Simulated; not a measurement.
# How long does HSE06 take for Bi4Se6?

The system is a slab of composition Bi4Se6. A run at the HSE06 level (10 atoms, 4×4×1 k mesh) finished in 55 s, on 8 threads of an Arm Neoverse V1. Every run below took under ten minutes.

Cell: 10 atoms, edges of 4.129, 4.129 and 32.447 Å, angles of 90°, 90° and 60°. Single points, computed with an electronic-structure code. Settings: no spin polarisation. Each one ran with 8 threads of an Arm Neoverse V1.

| Method | Basis | k mesh | Gap (eV) | Largest force (eV/Å) | Wall time | Notes |
| --- | --- | --- | --- | --- | --- | --- |
| PBEsol | PAW (an earlier set), 420 eV | 4×4×1 | 0.48 | 0.083 | 3.2 s | also forces |
| r²SCAN | PAW (an earlier set), 500 eV | 6×6×1 | 0.74 | 0.171 | 13 s | also forces |
| HSE06 | PAW (an earlier set), 420 eV | 4×4×1 | 0.91 | – | 55 s |  |

No ratio to PBEsol is drawn for r²SCAN or HSE06, since the runs differ in settings. The gap is 0.43 eV wider with HSE06 than with PBEsol.

Another structure of this composition, at the start: 10 atoms, edges of 4.133, 4.133 and 58.974 Å, angles of 90°, 90° and 120°. Relaxations of the atoms and part of the cell, run with an electronic-structure code. Settings: a 12×12×1 k mesh; no spin polarisation.

| Method | Basis | Gap (eV) | Wall time | Hardware | Notes |
| --- | --- | --- | --- | --- | --- |
| PBE-D3(BJ) | PAW, 420 eV | 0.53 | 92 s | 8 threads, AMD EPYC (Zen 3) | also fields on a grid |
| r²SCAN | PAW, 500 eV | 0.98 | 6.0 min | 4 threads, Intel Xeon 6975P-C (Granite Rapids) |  |

No ratio is drawn from the two times, since the runs differ in hardware and settings.

The HSE06 run was launched with `dft run input.yaml --threads 8 --pin off --max-ram 18432MiB --backend cpu --events-out ev --progress --plain --runs-dir out`.

Each time is the wall time of a single run on a host shared with other jobs, which makes it rough. The times of the program are those of a development build of December 2026. Gaps lie between the cell's highest filled and lowest empty level on the k mesh. Results belong to these settings; their convergence is not shown here.
